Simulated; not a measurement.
# Timings for Na2N2H4: PBE, PBE0 and more

Na2N2H4 has 8 atoms, and is taken here with a charge of +1 and with spin multiplicity 2. A run at the PBE0-D4/def2-TZVP level (150 basis functions) took 2.1 s, on 4 threads of an AMD EPYC 7B13 (Zen 3), building on an earlier run. Every run below took under ten seconds.

Neighbour distances: Na–Na 2.85 Å, Na–N 2.26 Å, N–H 1.02 Å. Single points, computed with an electronic-structure code. Settings: def2-TZVP (150 functions); unrestricted; no search from other starts; started from an earlier run. Hardware for each run: 4 threads of an AMD EPYC 7B13 (Zen 3).
- PBE-D4: 1.9 s; energy −435.99292 hartree
- r²SCAN-D4: 3.0 s; energy −436.23509 hartree
- PBE0-D4: 2.1 s; energy −436.01388 hartree

No ratio to PBE-D4 is drawn for r²SCAN-D4 or PBE0-D4, because of a start from an earlier run.

The PBE0-D4 run was launched with `dft run in.yaml --threads 4 --pin off --events-out ev --progress --plain --max-ram 3916MiB`.

Each time is the wall time of a single run on a shared host, where other jobs can slow it. The program was a development build of December 2026, and later builds may differ in speed. Results belong to these settings; their convergence is not shown here.
